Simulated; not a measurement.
AlSiH2SCl: results and run times by method

AlSiH2SCl (SMILES Cl[SiH]1[AlH][S]1) has 6 atoms, and is taken here as neutral and with spin multiplicity 1. A run at the CCSD(T)/def2-TZVPP level (196 basis functions) needed 29 s, on 2 threads of an Intel Xeon Platinum 8488C (Sapphire Rapids). Every run below took under a minute.

Neighbour distances include: Si–Cl 2.06 Å, Si–S 2.18 Å, Al–S 2.18 Å, Al–Si 2.31 Å. Single points, run with an electronic-structure code. Each run used 2 threads of an Intel Xeon Platinum 8488C (Sapphire Rapids).

Method      Basis                       Energy (hartree)  Correlation energy (hartree)  HOMO–LUMO gap (eV)  Dipole (D)  Wall time  Notes
BLYP-D4     def2-TZVPP (196 functions)  −1391.65374       –                             3.02                –           1.8 s
revPBE-D4   def2-TZVPP (196 functions)  −1391.39493       –                             3.05                –           1.7 s
B97M-V      def2-TZVPP (196 functions)  −1391.30100       –                             3.35                –           7.5 s
r²SCAN-D4   def2-TZVPP (196 functions)  −1391.54068       –                             3.42                2.41        3.7 s      also forces
HSE06-D4    def2-TZVPP (196 functions)  −1391.10140       –                             3.98                –           3.3 s
PBE0-D4     def2-TZVPP (196 functions)  −1391.12910       –                             4.74                –           3.0 s
r²SCANh-D4  def2-TZVPP (196 functions)  −1391.53366       –                             4.04                –           4.4 s
PBE-QIDH    def2-TZVPP (196 functions)  −1390.77775       –                             –                   –           4.6 s      20 frozen orbitals
MP2         def2-QZVPP (340 functions)  −1389.81027       −0.59730                      –                   –           13 s       20 frozen orbitals
RPA@PBE     def2-TZVPP (196 functions)  −1390.06630       −0.94875                      –                   –           3.4 s      20 frozen orbitals
CCSD(T)     def2-TZVPP (196 functions)  −1389.79733       −0.62361                      –                   –           29 s       20 frozen orbitals

With matching settings and hardware, PBE-QIDH/def2-TZVPP took about 2.6 times as long as BLYP-D4/def2-TZVPP, RPA@PBE/def2-TZVPP about 1.9 times and CCSD(T)/def2-TZVPP about 16 times. No ratio to BLYP-D4/def2-TZVPP is drawn for r²SCAN-D4/def2-TZVPP or MP2/def2-QZVPP, since the runs differ in settings.

The CCSD(T)/def2-TZVPP run was launched with:
    dft run in.yaml --threads 2 --pin off --events-out ev --progress --plain --max-ram 4352MiB

Each time is the wall time of a single run on a host shared with other jobs, which makes it rough. The times of the program are those of a development build of December 2026. Unless noted, its times include a search for a lower state from other starts. The results hold for the settings shown, and need not be converged.
